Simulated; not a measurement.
# What r²SCAN and CCSD(T) cost for C2H9FOSi2

C2H9FOSi2 (SMILES CC[SiH](F)O[SiH3]) has 15 atoms, and is taken here as neutral and with spin multiplicity 1. A run at the CCSD(T)/def2-SVP level (137 basis functions) finished in 19 s, on 4 threads of an Arm Neoverse V1. Every run below took under a minute.

Neighbour distances include: Si–F 1.63 Å, Si–O 1.65 to 1.66 Å, Si–C 1.87 Å, C–C 1.54 Å. Single points, computed with an electronic-structure code. Hardware for each run: 4 threads of an Arm Neoverse V1.

| Method | Basis | Energy (hartree) | Correlation energy (hartree) | Wall time | Notes |
| --- | --- | --- | --- | --- | --- |
| MP2 | def2-TZVPP (334 functions) | −834.54003 | −1.08169 | 7.5 s | 14 frozen orbitals |
| CCSD(T) | def2-SVP (137 functions) | −833.86568 | −0.93653 | 19 s | 14 frozen orbitals |

No ratio is drawn from the two times, since the runs differ in settings.

Another geometry was used too. Neighbour distances include: Si–F 1.61 Å, Si–O 1.61 to 1.62 Å, Si–C 1.89 Å, C–C 1.53 Å. Single point, run with an electronic-structure code. Settings: def2-SVP (137 functions); no search from other starts. r²SCAN-D4 took 1.9 s on 4 threads of an Arm Neoverse V1. Result: energy −835.26272 hartree.

The CCSD(T)/def2-SVP run was launched with `dft run input.yaml --threads 4 --pin off --max-ram 7830MiB --events-out events.jsonl --progress --plain --runs-dir runs`.

Times are wall-clock times, each measured once on a shared host, where other jobs can slow it. The program was a development build of December 2026, and later builds may differ in speed. Unless noted, its times include a search for a lower state from other starts. The results hold for the settings shown, and need not be converged.
